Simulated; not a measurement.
# C3H8AlCl2N at 10 levels of theory: results, times and hardware

C3H8AlCl2N (SMILES CC[N](C)[Al]([Cl])[Cl]) has 15 atoms, and is taken here as neutral and with spin multiplicity 1. A run at the CCSD(T)/def2-TZVPP level (362 basis functions) took 18 s, on one NVIDIA H100 GPU and 2 threads of an AMD EPYC 7R13 (Zen 3).

Neighbour distances include: Al–Cl 2.09 Å, Al–N 1.75 Å, C–N 1.45 Å, C–C 1.52 Å. Single points, computed with an electronic-structure code. Each run used one NVIDIA H100 GPU and 2 threads of an AMD EPYC 7R13 (Zen 3).

| Method | Basis | Energy (hartree) | Correlation energy (hartree) | HOMO–LUMO gap (eV) | Dipole (D) | Wall time | Notes |
| --- | --- | --- | --- | --- | --- | --- | --- |
| PBE-D4 | def2-TZVPP (362 functions) | −1336.25655 | – | 4.21 | 2.35 | 15 s | also forces |
| r²SCAN-D4 | def2-TZVPP (362 functions) | −1336.80912 | – | 4.85 | 2.40 | 13 s | also forces |
| PBE0-D4 | def2-TZVPP (362 functions) | −1336.37980 | – | 6.32 | – | 8.5 s |  |
| ωB97M-V | def2-TZVPP (362 functions) | −1336.84988 | – | 10.29 | 2.29 | 8.0 s | also forces |
| ωB97X-V | def2-TZVPP (362 functions) | −1336.77161 | – | 10.69 | – | 16 s |  |
| B2PLYP | def2-TZVPP (362 functions) | −1336.46429 | – | – | – | 13 s | 19 frozen orbitals |
| MP2 | def2-QZVPP (678 functions) | −1335.22836 | −1.27718 | – | – | 39 s | 19 frozen orbitals |
| CCSD(T) | def2-TZVPP (362 functions) | −1335.21751 | −1.30708 | – | – | 18 s | 19 frozen orbitals |

No ratio to PBE-D4/def2-TZVPP is drawn for the higher levels, because of different settings or a GPU on a shared host.

Another geometry was used too. Neighbour distances include: Al–Cl 2.09 Å, Al–N 1.76 Å, C–N 1.45 Å, C–C 1.51 Å. Single points, run with an electronic-structure code. Settings: def2-TZVPP (362 functions). Hardware for each run: 4 threads of an AMD EPYC 9R45 (Zen 5).

| Method | Energy (hartree) | Correlation energy (hartree) | HOMO–LUMO gap (eV) | Wall time | Notes |
| --- | --- | --- | --- | --- | --- |
| revPBE-D4 | −1336.74717 | – | 4.34 | 1.9 s |  |
| RPA@PBE | −1335.78850 | −1.95807 | – | 5.5 s | 19 frozen orbitals |

With matching settings and hardware, RPA@PBE took about 2.9 times as long as revPBE-D4.

The CCSD(T)/def2-TZVPP run was launched with `dft run in.yaml --threads 2 --pin off --events-out ev --progress --plain --max-ram 32768MiB --backend cuda --devices 0, --max-vram 18GiB`.

Times are wall-clock times, each measured once on a shared host, where other jobs can slow it. Other jobs may have used the GPU too. The program was a development build of December 2026, and later builds may differ in speed. Unless noted, its times include a search for a lower state from other starts. The results hold for the settings shown, and need not be converged.
